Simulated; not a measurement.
# The cost of calculations on CH5ClSe

CH5ClSe (SMILES CCl.[SeH2]) has 8 atoms, and is taken here as neutral and with spin multiplicity 1. A run at the CCSD(T)/def2-TZVPPD level (230 basis functions) needed 2.3 min, on 4 threads of an Arm Neoverse V1.

Neighbour distances: C–Cl 1.78 Å, Se–H 1.47 Å, C–H 1.09 Å. No bond of normal length joins CH3Cl and H2Se, which come within 2.67 Å. Single points, run with an electronic-structure code. Hardware for each run: 4 threads of an Arm Neoverse V1.

| Method | Basis | Energy (hartree) | Correlation energy (hartree) | HOMO–LUMO gap (eV) | Wall time | Notes |
| --- | --- | --- | --- | --- | --- | --- |
| PBE-D4 | def2-TZVPPD (230 functions) | −2902.28406 | – | – | 2.0 s |  |
| revPBE-D4 | def2-TZVPPD (230 functions) | −2902.61206 | – | – | 2.5 s |  |
| B97M-V | def2-TZVPPD (230 functions) | −2902.33435 | – | – | 9.5 s |  |
| r²SCAN-D4 | def2-TZVPPD (230 functions) | −2902.82160 | – | – | 4.4 s |  |
| HF | STO-3G (37 functions) | −2868.41481 | – | – | 0.25 s |  |
| B3LYP-D4 | def2-TZVPPD (230 functions) | −2902.95891 | – | – | 3.4 s |  |
| HSE06-D4 | def2-TZVPPD (230 functions) | −2902.39901 | – | – | 5.5 s |  |
| PBE0-D4 | def2-TZVPPD (230 functions) | −2902.40696 | – | 6.96 | 4.3 s |  |
| B2PLYP | def2-TZVPPD (230 functions) | −2902.34149 | – | – | 6.0 s | 15 frozen orbitals |
| MP2 | def2-QZVPPD (405 functions) | −2901.20865 | −1.00121 | – | 25 s | 15 frozen orbitals |
| CCSD(T) | def2-TZVPPD (230 functions) | −2900.88504 | −0.73905 | – | 2.3 min | 15 frozen orbitals |

On like hardware and at like settings, PBE0-D4/def2-TZVPPD took about 2.2 times as long as PBE-D4/def2-TZVPPD, B2PLYP/def2-TZVPPD about 3.1 times and CCSD(T)/def2-TZVPPD about 71 times. No ratio to PBE-D4/def2-TZVPPD is drawn for MP2/def2-QZVPPD, since the runs differ in settings.

The CCSD(T)/def2-TZVPPD run was launched with `dft run in.yaml --threads 4 --pin off --events-out ev --progress --plain --max-ram 9574MiB`.

Each time is the wall time of a single run on a host shared with other jobs, which makes it rough. The program was a development build of December 2026, and later builds may differ in speed. Unless noted, its times include a search for a lower state from other starts. Results belong to these settings; their convergence is not shown here.
